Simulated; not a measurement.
# Ti3SnO8 at 2 levels of theory: results, times and hardware

The system is a crystal of composition Ti3SnO8. A run at the HSE06 level (12 atoms, 4×4×4 k mesh) took 3.4 min, on 4 threads of an Arm Neoverse V2.

Cell: 12 atoms, space group C2/m, edges of 4.649, 5.523 and 5.523 Å, angles of 114°, 90° and 90°, 10.79 Å³ per atom. Single points with forces, stress and bands on a path, computed with an electronic-structure code. Settings: plane waves to 420 eV with PAW; no spin polarisation.

| Method | k mesh | Gap (eV) | Pressure (GPa) | Largest force (eV/Å) | Wall time | Hardware |
| --- | --- | --- | --- | --- | --- | --- |
| PBEsol | 6×6×6 | 1.68 | 0.0 | 0.001 | 8.9 s | 4 threads, Intel Xeon Platinum 8488C (Sapphire Rapids) |
| HSE06 | 4×4×4 | 3.31 | −1.6 | 0.227 | 3.4 min | 4 threads, Arm Neoverse V2 |

No ratio is drawn from the two times, since the runs differ in hardware and settings.

The HSE06 run was launched with `dft run input.yaml --threads 4 --pin off --max-ram 10240MiB --backend cpu --events-out ev --progress --plain --runs-dir out`.

Each time is the wall time of a single run on a shared host, where other jobs can slow it. The times of the program are those of a development build of December 2026. Gaps are read on the k mesh, which can miss the band edges. The results hold for the settings shown, and need not be converged.
